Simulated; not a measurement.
The cost of calculations on KBi4

KBi4 has 5 atoms, and is taken here with a charge of −1 and with spin multiplicity 1. A run at the CCSD(T)/def2-SVPD level (155 basis functions) finished in 2.0 min, on 4 threads of an Arm Neoverse V2, building on an earlier run. Every run below took under five minutes.

Neighbour distances: Bi–Bi 2.94 to 3.07 Å, K–Bi 3.39 to 4.14 Å. Single points, computed with an electronic-structure code. Settings: no search from other starts; core potential; started from an earlier run. Each run used 4 threads of an Arm Neoverse V2.

Method      Basis                       Energy (hartree)  Correlation energy (hartree)  HOMO–LUMO gap (eV)  Wall time  Notes
PBE-D4      def2-TZVPD (260 functions)  −1458.64594       –                             1.05                8.0 s      also forces
r²SCAN-D4   def2-TZVPD (260 functions)  −1459.09462       –                             1.33                16 s
HF          def2-TZVPD (260 functions)  −1453.59136       –                             4.14                8.5 s
PBE0-D4     def2-TZVPD (260 functions)  −1458.57961       –                             2.01                16 s
r²SCANh-D4  def2-TZVPD (260 functions)  −1459.00280       –                             1.69                19 s
ωB97M-V     def2-TZVPD (260 functions)  −1458.41636       –                             4.07                40 s
MP2         def2-TZVPD (260 functions)  −1455.54250       −1.95108                      –                   18 s       21 frozen orbitals
CCSD(T)     def2-SVPD (155 functions)   −1454.09065       −0.59795                      –                   2.0 min    21 frozen orbitals

No ratio to PBE-D4/def2-TZVPD is drawn for the higher levels, since the runs differ in settings. The highest filled level lies above zero in at least one run, where the extra charge is then held only by the finite basis.

The CCSD(T)/def2-SVPD run was launched with:
    dft run in.yaml --threads 4 --pin off --events-out ev --progress --plain --max-ram 4787MiB

Each time is the wall time of a single run on a host shared with other jobs, which makes it rough. The program was a development build of December 2026, and later builds may differ in speed. The results hold for the settings shown, and need not be converged.
